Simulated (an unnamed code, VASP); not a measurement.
# Timings for Hg: PBE, r²SCAN and more

The system is a crystal of composition Hg. A run at the r²SCAN level (1 atom, 18×18×18 k mesh) took 12 s in the unnamed code, on 1 thread of an Intel Xeon 6975P-C (Granite Rapids).

Cell: 1 atom, space group Pm-3m, edges of 3.096 Å, angles of 90°, 29.66 Å³ per atom. Single points with forces, stress, bands on a path, DOS, Bader charges, populations and fields on a grid, computed with the unnamed code. Settings: an 18×18×18 k mesh; no spin polarisation.

| Method | Basis | Gap (eV) | Pressure (GPa) | Wall time | Hardware |
| --- | --- | --- | --- | --- | --- |
| PBE | PAW, 420 eV | none | 0.0 | 29 s | 1 thread, AMD EPYC (Zen 3) |
| PBEsol | PAW, 420 eV | none | −3.3 | 27 s | 1 thread, AMD EPYC (Zen 3) |
| r²SCAN | PAW, 500 eV | none | −1.6 | 12 s | 1 thread, Intel Xeon 6975P-C (Granite Rapids) |

No ratio to PBE is drawn for r²SCAN, since the runs differ in hardware and settings.

Starting cell: 1 atom, space group Pm-3m, edges of 2.989 Å, angles of 90°, 26.71 Å³ per atom. Relaxation of cell and atoms, run with VASP 6.6.1. Settings: plane waves to 600 eV with PAW (Hg_sv_GW); an 18×18×18 k mesh; no spin polarisation. r²SCAN result: relaxed volume 27.22 Å³/atom, no gap.

The r²SCAN (unnamed code) run was launched with `dft run input.yaml --threads 1 --pin off --max-ram 2048MiB --backend cpu --events-out ev --progress --plain --runs-dir out`.

Each time is the wall time of a single run on a shared host, where other jobs can slow it. The times of the unnamed code are those of a development build of December 2026. The results hold for the settings shown, and need not be converged.
